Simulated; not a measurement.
Timings for SiNH4ClF2: PBE, CCSD(T) and more

SiNH4ClF2 has 9 atoms, and is taken here as neutral and with spin multiplicity 1. A run at the CCSD(T)/def2-TZVPP level (233 basis functions) needed 3.5 min, on 4 threads of an Arm Neoverse N1. Every run below took under five minutes.

Neighbour distances include: Si–Cl 2.10 Å, Si–F 1.61 Å, Si–N 2.08 Å, Si–H 1.48 Å. The geometry need not be a minimum. Single points, computed with an electronic-structure code. Each one ran with 4 threads of an Arm Neoverse N1.

Method     Basis                       Energy (hartree)  Correlation energy (hartree)  HOMO–LUMO gap (eV)  Wall time  Notes
LDA        def2-TZVPP (233 functions)  −1002.49384       –                             –                   1.7 s
PBE-D4     def2-TZVPP (233 functions)  −1006.27994       –                             –                   2.9 s
B97M-V     def2-TZVPP (233 functions)  −1006.60018       –                             –                   12 s
r²SCAN-D4  def2-TZVPP (233 functions)  −1006.71045       –                             –                   6.0 s
HF         STO-3G (37 functions)       −992.39442        –                             –                   0.20 s
B3LYP-D4   def2-TZVPP (233 functions)  −1006.92192       –                             –                   3.9 s
PBE0-D4    def2-TZVPP (233 functions)  −1006.35029       –                             8.44                4.2 s
ωB97M-V    def2-TZVPP (233 functions)  −1006.76107       –                             –                   12 s
PBE-QIDH   def2-TZVPP (233 functions)  −1006.15464       –                             –                   7.5 s      13 frozen orbitals
MP2        def2-QZVPP (431 functions)  −1005.60431       −1.14693                      –                   27 s       13 frozen orbitals
RPA@PBE    def2-TZVPP (233 functions)  −1006.00179       −1.64455                      –                   7.0 s      13 frozen orbitals
CCSD(T)    def2-TZVPP (233 functions)  −1005.54186       −1.11904                      –                   3.5 min    13 frozen orbitals

On like hardware and at like settings, PBE-QIDH/def2-TZVPP took about 2.6 times as long as PBE-D4/def2-TZVPP, RPA@PBE/def2-TZVPP about 2.5 times and CCSD(T)/def2-TZVPP about 74 times. No ratio to PBE-D4/def2-TZVPP is drawn for MP2/def2-QZVPP, since the runs differ in settings.

The CCSD(T)/def2-TZVPP run was launched with:
    dft run in.yaml --threads 4 --pin off --events-out ev --progress --plain --max-ram 9574MiB

Each time is the wall time of a single run on a host shared with other jobs, which makes it rough. The times of the program are those of a development build of December 2026. Unless noted, its times include a search for a lower state from other starts. Results belong to these settings; their convergence is not shown here.
